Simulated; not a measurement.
# AlSi2NH4 at 2 levels of theory: results, times and hardware

AlSi2NH4 has 8 atoms, and is taken here as neutral and with spin multiplicity 1. A run at the r²SCAN-D4/def2-SVP level (88 basis functions) took 1.6 s, on 1 thread of an Intel Xeon 6975P-C (Granite Rapids).

Neighbour distances include: Al–Si 2.38 Å, Si–N 1.61 Å, Al–N 1.81 Å, Si–H 1.46 to 1.52 Å. Single points, run with an electronic-structure code. Each one ran with 1 thread of an Intel Xeon 6975P-C (Granite Rapids).
- r²SCAN-D4 (def2-SVP, 88 functions; no search from other starts): 1.6 s; energy −878.06310 hartree, HOMO–LUMO gap 1.21 eV
- HF (STO-3G, 36 functions): 0.16 s; energy −866.11977 hartree

No ratio is drawn from the two times, since the runs differ in settings.

The r²SCAN-D4/def2-SVP run was launched with `dft run input.yaml --threads 1 --pin off --max-ram 2610MiB --events-out events.jsonl --progress --plain --runs-dir runs`.

Each time is the wall time of a single run on a host shared with other jobs, which makes it rough. The program was a development build of December 2026, and later builds may differ in speed. Unless noted, its times include a search for a lower state from other starts. The results hold for the settings shown, and need not be converged.
